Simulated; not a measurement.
# The cost of calculations on AlSi23O47

The system is a supercell of composition AlSi23O47. A run at the HSE06 level (71 atoms, 1×1×1 shifted k mesh) needed 8.3 min, on 7 threads of an Arm Neoverse V2.

Cell: 71 atoms, edges of 9.902, 9.902 and 10.886 Å, angles of 90°, 90° and 120°, 13.02 Å³ per atom. Single points with forces, populations and analysis of states, run with an electronic-structure code. Settings: spin-polarised.

| Method | Basis | k mesh | Gap (eV) | Largest force (eV/Å) | Net moment (μB) | Wall time | Hardware | Notes |
| --- | --- | --- | --- | --- | --- | --- | --- | --- |
| PBE | PAW, 420 eV | 1×1×1 shifted | 1.71 | 0.137 | 1.00 | 20 s | 1 × NVIDIA H100 + 4 threads, AMD EPYC 7R13 (Zen 3) | symmetry off |
| r²SCAN | PAW, 500 eV | 1×1×1 shifted | 2.51 | 0.289 | 1.00 | 26 s | 1 × NVIDIA H100 + 4 threads, AMD EPYC 7R13 (Zen 3) | symmetry off |
| HSE06 | PAW, 420 eV | 1×1×1 shifted | 3.09 | 0.452 | 1.00 | 8.3 min | 7 threads, Arm Neoverse V2 | symmetry off |
| HSE06 | PAW, 420 eV | 1×1×1 | 3.07 | 0.481 | 1.00 | 64 s | 1 × NVIDIA H100 + 4 threads, AMD EPYC 7R13 (Zen 3) |  |

No ratio to PBE is drawn for r²SCAN, HSE06 (CPU) or HSE06 (GPU), since the runs differ in hardware or settings. The gap is 1.38 eV wider with HSE06 (CPU) than with PBE.

The HSE06 (GPU) run was launched with `dft run in.yaml --threads 4 --pin off --max-ram 61750MiB --runs-dir r --events-out ev --progress --plain --backend cuda --devices 0, --max-vram 37GiB`.

Times are wall-clock times, each measured once on a shared host, where other jobs can slow it. Other jobs may have used the GPU too. The times of the program are those of a development build of December 2026. With spin, its times can include a search for a lower state. Gaps lie between the cell's highest filled and lowest empty level on the k mesh. The 1×1×1 mesh is coarse, and a denser one would cost more. The results hold for the settings shown, and need not be converged.
